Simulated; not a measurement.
YNH2ClF: results and run times by method

YNH2ClF (SMILES [NH2][Y]([F])[Cl]) has 6 atoms, and is taken here as neutral and with spin multiplicity 1. A run at the CCSD(T)/def2-SVP level (87 basis functions) needed 18 s, on 1 thread of an Intel Xeon 6975P-C (Granite Rapids).

Neighbour distances: Y–Cl 2.48 Å, Y–F 1.99 Å, Y–N 2.12 Å, N–H 1.01 Å. Single points, computed with an electronic-structure code. Settings: def2-SVP (87 functions); core potential. Each run used 1 thread of an Intel Xeon 6975P-C (Granite Rapids).

Method   Energy (hartree)  Correlation energy (hartree)  HOMO–LUMO gap (eV)  Wall time  Notes
PBE      −653.92319        –                             3.22                4.5 s
SVWN5    −651.58742        –                             3.20                2.8 s
r²SCAN   −654.18639        –                             3.90                8.7 s
HF       −652.39611        –                             10.90               1.8 s
B3LYP    −654.29862        –                             4.70                5.1 s
BHLYP    −654.12638        –                             7.07                6.0 s
PBE0     −653.94921        –                             5.31                5.7 s
MP2      −653.06481        −0.66869                      –                   2.0 s      7 frozen orbitals
CCSD(T)  −653.10557        −0.70946                      –                   18 s       7 frozen orbitals

At the same numerical settings on the same kind of machine, r²SCAN took about 1.9 times as long as PBE, PBE0 about 1.3 times and MP2 about 0.44 times. A ratio under one can come from fewer iterations or a quieter host. No ratio to PBE is drawn for CCSD(T), since the runs differ in settings. MP2 gives 94 % of the correlation energy of CCSD(T).

The CCSD(T) run was launched with:
    dft run input.yaml --threads 1 --pin off --max-ram 2610MiB --events-out events.jsonl --progress --plain --runs-dir runs

Times are wall-clock times, each measured once on a shared host, where other jobs can slow it. The program was a development build of December 2026, and later builds may differ in speed. Unless noted, its times include a search for a lower state from other starts. The results hold for the settings shown, and need not be converged.
